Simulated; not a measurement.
# Timings for InHSF2: r²SCAN, CCSD(T) and more

InHSF2 (SMILES F[S][InH][F]) has 5 atoms, and is taken here as neutral and with spin multiplicity 1. A run at the CCSD(T)/def2-SVP level (77 basis functions) took 4.2 s, on 2 threads of an Intel Xeon Platinum 8488C (Sapphire Rapids). Every run below took under ten seconds.

Neighbour distances: In–S 2.42 Å, In–F 1.96 Å, S–F 1.66 Å, In–H 1.70 Å. Single points, run with an electronic-structure code. Settings: core potential. Each run used 2 threads of an Intel Xeon Platinum 8488C (Sapphire Rapids).
- MP2 (def2-TZVPP, 168 functions; 11 frozen orbitals): 3.0 s; energy −787.26740 hartree, correlation energy −0.95143 hartree
- CCSD(T) (def2-SVP, 77 functions; 11 frozen orbitals): 4.2 s; energy −786.52531 hartree, correlation energy −0.62114 hartree

No ratio is drawn from the two times, since the runs differ in settings.

Another geometry was used too. Neighbour distances: In–S 2.44 Å, In–F 1.97 Å, S–F 1.68 Å, In–H 1.72 Å. Single point, computed with an electronic-structure code. Settings: def2-SVP (77 functions); no search from other starts; core potential. r²SCAN-D4 took 0.99 s on 2 threads of an Intel Xeon Platinum 8488C (Sapphire Rapids). Result: energy −788.28350 hartree, HOMO–LUMO gap 3.55 eV.

The CCSD(T)/def2-SVP run was launched with `dft run input.yaml --threads 2 --pin off --max-ram 5220MiB --events-out events.jsonl --progress --plain --runs-dir runs`.

Times are wall-clock times, each measured once on a shared host, where other jobs can slow it. The times of the program are those of a development build of December 2026. Unless noted, its times include a search for a lower state from other starts. Results belong to these settings; their convergence is not shown here.
